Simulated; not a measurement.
# How long does MP2 take for CH2O2S2?

CH2O2S2 has 7 atoms, and is taken here with a charge of +1 and with spin multiplicity 2. A run at the MP2/6-31G level (57 basis functions) took 7.5 s, on 2 threads of an Intel Xeon at 2.5 GHz. Every run below took under ten seconds.

Neighbour distances: S–S 2.10 Å, C–S 1.79 to 1.84 Å, C–O 1.35 to 1.37 Å, O–H 0.96 to 0.97 Å. Single points, run with an electronic-structure code. Each one ran with 2 threads of an Intel Xeon at 2.5 GHz.

| Method | Basis | Energy (hartree) | Correlation energy (hartree) | Wall time | Notes |
| --- | --- | --- | --- | --- | --- |
| LDA | x2c-TZVPPall (205 functions) | −984.05347 | – | 5.5 s | unrestricted |
| MP2 | 6-31G (57 functions) | −983.68246 | −0.45922 | 7.5 s | 13 frozen orbitals; restricted open-shell; also forces |

No ratio is drawn from the two times, since the runs differ in settings.

The MP2/6-31G run was launched with `dft run in.yaml --threads 2 --pin off --events-out ev --progress --plain --max-ram 4352MiB`.

Each time is the wall time of a single run on a shared host, where other jobs can slow it. The program was a development build of December 2026, and later builds may differ in speed. Unless noted, its times include a search for a lower state from other starts. Results belong to these settings; their convergence is not shown here.
